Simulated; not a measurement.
C2H4FNS at 4 levels of theory: results, times and hardware

C2H4FNS (SMILES NC1(F)CS1) has 9 atoms, and is taken here as neutral and with spin multiplicity 1. A run at the CCSD(T)/3-21G level (57 basis functions) took 22 s, on 1 thread of an Intel Xeon Platinum 8488C (Sapphire Rapids). Every run below took under a minute.

Neighbour distances include: C–S 1.79 to 1.82 Å, C–F 1.36 Å, C–N 1.41 Å, C–C 1.48 Å. Single points with forces, run with an electronic-structure code. Hardware for each run: 1 thread of an Intel Xeon Platinum 8488C (Sapphire Rapids).

Method   Basis                    Energy (hartree)  Correlation energy (hartree)  HOMO–LUMO gap (eV)  Dipole (D)  Wall time  Notes
HF       def2-SVP (94 functions)  −629.13598        –                             14.04               3.50        9.3 s
B3LYP    6-31G* (87 functions)    −631.36016        –                             6.54                3.22        10 s
PBE0     def2-SVP (94 functions)  −630.68859        –                             7.16                3.16        14 s
CCSD(T)  3-21G (57 functions)     −626.68182        −0.50105                      –                   –           22 s       9 frozen orbitals

With matching settings and hardware, PBE0/def2-SVP took about 1.5 times as long as HF/def2-SVP. No ratio to HF/def2-SVP is drawn for B3LYP/6-31G* or CCSD(T)/3-21G, since the runs differ in settings.

The CCSD(T)/3-21G run was launched with:
    dft run job.yaml --threads 1 --pin off --max-ram 2610MiB --events-out events.jsonl --progress --plain --runs-dir runs

Each time is the wall time of a single run on a shared host, where other jobs can slow it. The program was a development build of December 2026, and later builds may differ in speed. Unless noted, its times include a search for a lower state from other starts. The results hold for the settings shown, and need not be converged.
